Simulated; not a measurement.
# CH2NaOSi: results and run times by method

CH2NaOSi (SMILES C=[Si-][O][Na]) has 6 atoms, and is taken here with a charge of −1 and with spin multiplicity 3, which need not be its ground state. A run at the CCSD(T)/def2-SVPD level (101 basis functions) needed 23 s, on 2 threads of an Arm Neoverse V2. Every run below took under a minute.

Neighbour distances: Si–O 1.59 Å, Si–C 1.74 Å, Na–O 2.12 Å, C–H 1.09 to 1.10 Å. Single points, run with an electronic-structure code. Settings: unrestricted. Each run used 2 threads of an Arm Neoverse V2.
- MP2 (def2-TZVPPD, 194 functions; 8 frozen orbitals): 15 s; energy −565.44272 hartree, correlation energy −0.68441 hartree
- CCSD(T) (def2-SVPD, 101 functions; 8 frozen orbitals): 23 s; energy −564.93920 hartree, correlation energy −0.47761 hartree

No ratio is drawn from the two times, since the runs differ in settings.

The CCSD(T)/def2-SVPD run was launched with `dft run input.yaml --threads 2 --pin off --max-ram 4350MiB --events-out events.jsonl --progress --plain --runs-dir runs`.

Times are wall-clock times, each measured once on a shared host, where other jobs can slow it. The times of the program are those of a development build of December 2026. Unless noted, its times include a search for a lower state from other starts. Results belong to these settings; their convergence is not shown here.
